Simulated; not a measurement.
# The cost of calculations on C4H3P

C4H3P (SMILES C#CC=C=P) has 8 atoms, and is taken here as neutral and with spin multiplicity 1. A run at the r²SCAN-D4/def2-SVP level (89 basis functions) finished in 3.9 s, on 1 thread of an Intel Xeon at 2.5 GHz (Skylake/Cascade Lake). Every run below took under ten seconds.

Neighbour distances: C–P 1.63 Å, C–C 1.20 to 1.41 Å, P–H 1.41 Å, C–H 1.05 to 1.09 Å. Single points, run with an electronic-structure code. Each run used 1 thread of an Intel Xeon at 2.5 GHz (Skylake/Cascade Lake).
- r²SCAN-D4 (def2-SVP, 89 functions; no search from other starts): 3.9 s; energy −495.09532 hartree
- HF (STO-3G, 32 functions): 0.56 s; energy −488.07167 hartree

No cost ratio is given, since the runs differ in settings.

The r²SCAN-D4/def2-SVP run was launched with `dft run input.yaml --threads 1 --pin off --max-ram 2610MiB --events-out events.jsonl --progress --plain --runs-dir runs`.

Times are wall-clock times, each measured once on a shared host, where other jobs can slow it. The program was a development build of December 2026, and later builds may differ in speed. Unless noted, its times include a search for a lower state from other starts. Results belong to these settings; their convergence is not shown here.
